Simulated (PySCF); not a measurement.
# What ωB97X and PBE0 cost for C3H7O2

C3H7O2 (SMILES COC(C)[O-]) has 12 atoms, and is taken here with a charge of −1 and with spin multiplicity 1. An NMR calculation at the PBE0/pcSseg-1 level (120 basis functions) took 5.2 s in PySCF, on 1 thread of an Intel Xeon 6975P-C (Granite Rapids). Every run below took under ten seconds.

Neighbour distances: C–O 1.29 to 1.55 Å, C–C 1.55 Å, C–H 1.10 to 1.13 Å. NMR calculation, computed with PySCF 2.14.0 (with in-house routines). Settings: pcSseg-1 (120 functions); density fitting. PBE0 took 5.2 s on 1 thread of an Intel Xeon 6975P-C (Granite Rapids). Result: mean C shielding 124.8 ppm, mean H shielding 28.80 ppm, HOMO–LUMO gap 5.99 eV.

The geometry is the same as above. Single point, computed with PySCF 2.14.0 (with in-house routines). Settings: ma-def2-TZVP (217 functions); density fitting. ωB97X-D3(BJ) took 6.7 s on 1 thread of an Intel Xeon 6975P-C (Granite Rapids). Result: energy −269.17472 hartree, HOMO–LUMO gap 7.20 eV.

Times are wall-clock times, each measured once on a shared host, where other jobs can slow it. The results hold for the settings shown, and need not be converged.
